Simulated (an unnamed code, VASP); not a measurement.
# Al18: results and run times by method

The system is an interface cell of composition Al18. A relaxation of the atoms and part of the cell at the r²SCAN+rVV10 level (18 atoms, 8×8×3 k mesh) took 2.8 min in the unnamed code, on 4 threads of an Intel Xeon 6975P-C (Granite Rapids).

Starting cell: 18 atoms, edges of 3.986, 4.882 and 18.302 Å, angles of 90°, 90° and 114.1°. Relaxation of the atoms and part of the cell, run with the unnamed code. Settings: plane waves to 500 eV with PAW (an earlier set); an 8×8×3 k mesh; no spin polarisation. r²SCAN+rVV10 took 2.8 min on 4 threads of an Intel Xeon 6975P-C (Granite Rapids). Result: no gap.

Another structure of this composition, at the start: 18 atoms, edges of 4.041, 4.949 and 18.554 Å, angles of 90°, 90° and 114.1°. Relaxation of the atoms, run with VASP 6.6.1. Settings: plane waves to 450 eV with PAW (Al); a 7×7×3 k mesh; no spin polarisation; PBE. Result: no gap.

The r²SCAN+rVV10 run was launched with `dft run input.yaml --threads 4 --pin off --max-ram 10240MiB --backend cpu --events-out ev --progress --plain --runs-dir out`.

Times are wall-clock times, each measured once on a host shared with other jobs, which makes it rough. The unnamed code was a development build of December 2026, and later builds may differ in speed. The results hold for the settings shown, and need not be converged.
